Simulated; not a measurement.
# NaBe2Tl3F8: results and run times by method

The system is a crystal of composition NaBe2Tl3F8. A run at the r²SCAN level (14 atoms, 5×5×3 k mesh) finished in 33 s, on 1 thread of an Arm Neoverse V2. Every run below took under a minute.

Cell: 14 atoms, space group P-3m1, edges of 5.863, 5.863 and 7.574 Å, angles of 90°, 90° and 120°, 16.10 Å³ per atom. Single points with forces, stress, populations and field gradients, computed with an electronic-structure code. Settings: a 5×5×3 k mesh; no spin polarisation. Hardware for each run: 1 thread of an Arm Neoverse V2.

| Method | Basis | Gap (eV) | Pressure (GPa) | Largest force (eV/Å) | Wall time |
| --- | --- | --- | --- | --- | --- |
| PBE | PAW, 420 eV | 4.50 | 0.1 | 0.108 | 15 s |
| r²SCAN | PAW, 500 eV | 4.91 | −2.8 | 0.279 | 33 s |

No cost ratio is given, since the runs differ in settings.

The r²SCAN run was launched with `dft run input.yaml --threads 1 --pin off --max-ram 2560MiB --backend cpu --events-out ev --progress --plain --runs-dir out`.

Times are wall-clock times, each measured once on a shared host, where other jobs can slow it. The program was a development build of December 2026, and later builds may differ in speed. Gaps are read on the k mesh, which can miss the band edges. The results hold for the settings shown, and need not be converged.
